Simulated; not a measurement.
# Cd2H4O2 at 10 levels of theory: results, times and hardware

Cd2H4O2 has 8 atoms, and is taken here as neutral and with spin multiplicity 1. A run at the CCSD(T)/def2-TZVP level (166 basis functions) took 3.6 min, on 4 threads of an Intel Xeon at 2.5 GHz, building on an earlier run. Every run below took under five minutes.

Neighbour distances: Cd–Cd 3.44 Å, Cd–O 2.16 Å, Cd–H 1.67 Å, O–H 0.96 Å. Single points, run with an electronic-structure code. Settings: no search from other starts. Each run used 4 threads of an Intel Xeon at 2.5 GHz.

| Method | Basis | Energy (hartree) | Correlation energy (hartree) | HOMO–LUMO gap (eV) | Wall time | Notes |
| --- | --- | --- | --- | --- | --- | --- |
| PBE-D4 | def2-TZVP (166 functions) | −488.32707 | – | 4.92 | 4.3 s | core potential; started from an earlier run |
| revPBE-D4 | def2-TZVP (166 functions) | −488.54328 | – | 4.94 | 5.5 s | core potential; started from an earlier run |
| B97M-V | def2-TZVP (166 functions) | −488.42792 | – | 5.30 | 15 s | core potential; started from an earlier run |
| r²SCAN-D4 | def2-TZVP (166 functions) | −488.52787 | – | 5.64 | 7.5 s | core potential; started from an earlier run; also forces |
| HF | STO-3G (68 functions) | −10973.29392 | – | 16.38 | 3.7 s |  |
| HSE06-D4 | def2-TZVP (166 functions) | −488.29555 | – | 6.28 | 9.6 s | core potential; started from an earlier run |
| PBE0-D4 | def2-TZVP (166 functions) | −488.30557 | – | 7.05 | 7.0 s | core potential; started from an earlier run |
| ωB97M-V | def2-TZVP (166 functions) | −488.30589 | – | 10.87 | 16 s | core potential; started from an earlier run |
| RPA@PBE | def2-TZVP (166 functions) | −487.90751 | −2.11287 | – | 14 s | 2 frozen orbitals; core potential; started from an earlier run |
| CCSD(T) | def2-TZVP (166 functions) | −487.39460 | −1.52153 | – | 3.6 min | 2 frozen orbitals; core potential; started from an earlier run |

No ratio to PBE-D4/def2-TZVP is drawn for the higher levels, because of different settings or a start from an earlier run.

The CCSD(T)/def2-TZVP run was launched with `dft run in.yaml --threads 4 --pin off --events-out ev --progress --plain --max-ram 3916MiB`.

Times are wall-clock times, each measured once on a shared host, where other jobs can slow it. The program was a development build of December 2026, and later builds may differ in speed. Results belong to these settings; their convergence is not shown here.
